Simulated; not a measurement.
# What HF and r²SCAN cost for CH2BrMgSi

CH2BrMgSi has 6 atoms, and is taken here with a charge of +1 and with spin multiplicity 1. A run at the r²SCAN-D4/def2-SVP level (92 basis functions) needed 1.9 s, on 2 threads of an Arm Neoverse V2. Every run below took under ten seconds.

Neighbour distances include: Mg–Br 2.55 Å, C–Br 1.95 Å, Mg–Si 2.63 Å, Si–C 1.77 Å. Single points, computed with an electronic-structure code. Each run used 2 threads of an Arm Neoverse V2.
- r²SCAN-D4 (def2-SVP, 92 functions; no search from other starts): 1.9 s; energy −3102.06316 hartree
- HF (STO-3G, 43 functions): 0.16 s; energy −3065.69640 hartree

No cost ratio is given, since the runs differ in settings.

The r²SCAN-D4/def2-SVP run was launched with `dft run input.yaml --threads 2 --pin off --max-ram 4350MiB --events-out events.jsonl --progress --plain --runs-dir runs`.

Times are wall-clock times, each measured once on a host shared with other jobs, which makes it rough. The times of the program are those of a development build of December 2026. Unless noted, its times include a search for a lower state from other starts. Results belong to these settings; their convergence is not shown here.
